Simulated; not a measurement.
# Timings for AlSi2NH8O2: PBE0 and B3LYP

AlSi2NH8O2 has 14 atoms, and is taken here with a charge of +1 and with spin multiplicity 2. A run at the B3LYP/x2c-TZVPPall level (331 basis functions) took 87 s, on 4 threads of an Intel Xeon Platinum 8375C (Ice Lake). Every run below took under five minutes.

Neighbour distances include: Si–O 1.62 Å, Al–O 1.68 Å, Al–N 1.75 Å, Si–H 1.49 Å. Single point, run with an electronic-structure code. Settings: x2c-TZVPPall (331 functions); unrestricted; density fitting. B3LYP took 87 s on 4 threads of an Intel Xeon Platinum 8375C (Ice Lake). Result: energy −1033.30428 hartree.

Another geometry was used too. Neighbour distances include: Si–O 1.64 Å, Al–O 1.69 Å, Al–N 1.76 Å, Si–H 1.50 Å. Single point, computed with an electronic-structure code. Settings: def2-SVPD (202 functions); unrestricted. PBE0 took 1.7 min on 2 threads of an Arm Neoverse V1. Result: energy −1030.30723 hartree.

The B3LYP/x2c-TZVPPall run was launched with `dft run in.yaml --threads 4 --pin off --events-out ev --progress --plain --max-ram 11315MiB`.

Each time is the wall time of a single run on a shared host, where other jobs can slow it. The times of the program are those of a development build of December 2026. Unless noted, its times include a search for a lower state from other starts. The results hold for the settings shown, and need not be converged.
